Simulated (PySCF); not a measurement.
# The cost of calculations on C5H4F2OSe

C5H4F2OSe (SMILES FC(F)Oc1cc[se]c1) has 13 atoms, and is taken here as neutral and with spin multiplicity 1. An NMR calculation at the HSE06/def2-SVPD level (242 basis functions) needed 2.0 min in PySCF, on 1 thread of an Arm Neoverse N1. Every run below took under five minutes.

Neighbour distances include: C–Se 1.85 Å, C–F 1.35 Å, C–O 1.34 to 1.38 Å, C–C 1.35 to 1.42 Å. NMR calculations, computed with PySCF 2.14.0 (with in-house routines). Settings: density fitting. Hardware for each run: 1 thread of an Arm Neoverse N1.

| Method | Basis | Mean C shielding (ppm) | Mean H shielding (ppm) | HOMO–LUMO gap (eV) | Wall time | Notes |
| --- | --- | --- | --- | --- | --- | --- |
| HSE06 | def2-SVPD (242 functions) | 69.7 | 24.74 | 5.19 | 2.0 min |  |
| X3LYP | aug-cc-pVDZ (256 functions) | 67.5 | 24.61 | 5.65 | 85 s | also field gradients |

No cost ratio is given, since the runs differ in settings.

Times are wall-clock times, each measured once on a host shared with other jobs, which makes it rough. The results hold for the settings shown, and need not be converged.
